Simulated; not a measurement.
# How long does CCSD(T) take for C2H3Si2?

C2H3Si2 (SMILES C1=C2[SiH-][SiH]12) has 7 atoms, and is taken here with a charge of −1 and with spin multiplicity 1. A run at the CCSD(T)/def2-SVPD level (112 basis functions) took 11 s, on 2 threads of an Intel Xeon at 2.5 GHz (Skylake/Cascade Lake). Every run below took under a minute.

Neighbour distances include: Si–Si 2.54 Å, Si–C 1.83 to 2.13 Å, C–C 1.29 Å, Si–H 1.54 to 1.56 Å. Single points, run with an electronic-structure code. Each run used 2 threads of an Intel Xeon at 2.5 GHz (Skylake/Cascade Lake).
- MP2 (def2-TZVPPD, 221 functions; 12 frozen orbitals): 13 s; energy −655.85065 hartree, correlation energy −0.56655 hartree
- CCSD(T) (def2-SVPD, 112 functions; 12 frozen orbitals): 11 s; energy −655.54541 hartree, correlation energy −0.54646 hartree

No ratio is drawn from the two times, since the runs differ in settings.

The CCSD(T)/def2-SVPD run was launched with `dft run input.yaml --threads 2 --pin off --max-ram 4350MiB --events-out events.jsonl --progress --plain --runs-dir runs`.

Each time is the wall time of a single run on a shared host, where other jobs can slow it. The times of the program are those of a development build of December 2026. Unless noted, its times include a search for a lower state from other starts. Results belong to these settings; their convergence is not shown here.
